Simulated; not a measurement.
# The cost of calculations on C4H4F4S

C4H4F4S (SMILES CSC(F)=CC(F)(F)F) has 13 atoms, and is taken here as neutral and with spin multiplicity 1. A run at the CCSD(T)/def2-SVP level (150 basis functions) needed 60 s, on 4 threads of an Arm Neoverse V2.

Neighbour distances: C–S 1.76 to 1.83 Å, C–F 1.33 to 1.35 Å, C–C 1.34 to 1.49 Å, C–H 1.09 to 1.10 Å. Single points, run with an electronic-structure code. Each run used 4 threads of an Arm Neoverse V2.
- MP2 (def2-TZVPP, 346 functions; 13 frozen orbitals): 11 s; energy −951.11632 hartree, correlation energy −1.80621 hartree
- CCSD(T) (def2-SVP, 150 functions; 13 frozen orbitals): 60 s; energy −949.97778 hartree, correlation energy −1.48180 hartree

No ratio is drawn from the two times, since the runs differ in settings.

Another geometry was used too. Neighbour distances: C–S 1.75 to 1.82 Å, C–F 1.33 to 1.35 Å, C–C 1.33 to 1.49 Å, C–H 1.08 to 1.09 Å. Single point, run with an electronic-structure code. Settings: def2-SVP (150 functions); no search from other starts. r²SCAN-D4 took 2.2 s on 4 threads of an Arm Neoverse V2. Result: energy −951.54939 hartree.

The CCSD(T)/def2-SVP run was launched with `dft run input.yaml --threads 4 --pin off --max-ram 7830MiB --events-out events.jsonl --progress --plain --runs-dir runs`.

Each time is the wall time of a single run on a shared host, where other jobs can slow it. The program was a development build of December 2026, and later builds may differ in speed. Unless noted, its times include a search for a lower state from other starts. The results hold for the settings shown, and need not be converged.
